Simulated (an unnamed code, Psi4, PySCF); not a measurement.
# COP: results and run times by method

COP (SMILES [O-]C#P) has 3 atoms, and is taken here with a charge of −1 and with spin multiplicity 3, which need not be its ground state.

Neighbour distances: C–P 1.58 Å, C–O 1.19 Å. Single points, computed with PySCF 2.14.0. Settings: STO-3G (19 functions); unrestricted. Each one ran with 1 thread of an Intel Xeon Platinum 8375C (Ice Lake).

| Method | Energy (hartree) | Correlation energy (hartree) | Wall time | Notes |
| --- | --- | --- | --- | --- |
| PBE | −448.66922 | – | 4.2 s |  |
| SVWN5 | −446.78016 | – | 2.4 s |  |
| r²SCAN | −448.90525 | – | 7.5 s |  |
| B3LYP | −448.95393 | – | 4.8 s |  |
| M06-2X | −448.96605 | – | 7.2 s |  |
| PBE0 | −448.73147 | – | 5.1 s |  |
| B2PLYP | −448.64653 | – | 5.4 s | 7 frozen orbitals |
| MP2 | −447.91871 | −0.10536 | 0.83 s | 7 frozen orbitals |
| CISD | −447.93173 | −0.11837 | 0.91 s | 7 frozen orbitals |
| CCSD(T) | −447.94386 | −0.13050 | 0.89 s | 7 frozen orbitals |
| CCSDT | −447.95132 | −0.13797 | 3.0 s | 7 frozen orbitals |

With matching settings and hardware, r²SCAN took about 1.8 times as long as PBE, PBE0 about 1.2 times and B2PLYP about 1.3 times. No ratio to PBE is drawn for some of the others, because of a very short run. The highest filled level lies above zero in at least one run, where the extra charge is then held only by the finite basis. CCSDT lies 7.46 millihartree below CCSD(T).

The geometry is the same as above. Single points, run with the unnamed code. Settings: STO-3G (19 functions); unrestricted. Each one ran with 1 thread of an Arm Neoverse V1.

| Method | Energy (hartree) | Correlation energy (hartree) | Notes |
| --- | --- | --- | --- |
| SVWN5 | −446.78016 | – |  |
| r²SCAN | −448.90523 | – |  |
| HF | −447.81335 | – |  |
| PBE0 | −448.73147 | – |  |
| B2PLYP | −448.64653 | – | 7 frozen orbitals |
| MP2 | −447.91871 | −0.10536 | 7 frozen orbitals |
| CCSD(T) | −447.94386 | −0.13050 | 7 frozen orbitals |
| full CI | −447.95266 | – | 7 frozen orbitals |

No ratio to SVWN5 is drawn for the higher levels, because of different settings or searches for a lower state. MP2 gives 81 % of the correlation energy of CCSD(T).

The geometry is the same as above. Single points with forces, computed with Psi4 1.11. Settings: cc-pVTZ (94 functions); unrestricted. Each one ran with 1 thread of an Intel Xeon 6975P-C (Granite Rapids).

| Method | Energy (hartree) |
| --- | --- |
| PBE | −454.35125 |
| TPSS | −454.66834 |
| B3LYP | −454.64830 |

The highest filled level lies above zero in at least one run, where the extra charge is then held only by the finite basis.

The B3LYP/cc-pVTZ run was launched with `python cop.py`.

Each time is the wall time of a single run on a shared host, where other jobs can slow it. The unnamed code was a development build of December 2026. The results hold for the settings shown, and need not be converged.
